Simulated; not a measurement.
# Timings for CH4FNS: HF and r²SCAN

CH4FNS (SMILES [CH2-][NH+]=[SH]F) has 8 atoms, and is taken here as neutral and with spin multiplicity 1. A run at the r²SCAN-D4/def2-SVP level (80 basis functions) finished in 1.1 s, on 2 threads of an Arm Neoverse V1. Every run below took under ten seconds.

Neighbour distances include: S–F 1.75 Å, N–S 1.92 Å, C–N 1.27 Å, S–H 1.33 Å. Single points, computed with an electronic-structure code. Each one ran with 2 threads of an Arm Neoverse V1.
- r²SCAN-D4 (def2-SVP, 80 functions; no search from other starts): 1.1 s; energy −592.81716 hartree
- HF (STO-3G, 28 functions): 0.10 s; energy −584.47630 hartree

No cost ratio is given, since the runs differ in settings.

The r²SCAN-D4/def2-SVP run was launched with `dft run input.yaml --threads 2 --pin off --max-ram 4350MiB --events-out events.jsonl --progress --plain --runs-dir runs`.

Each time is the wall time of a single run on a shared host, where other jobs can slow it. The program was a development build of December 2026, and later builds may differ in speed. Unless noted, its times include a search for a lower state from other starts. Results belong to these settings; their convergence is not shown here.
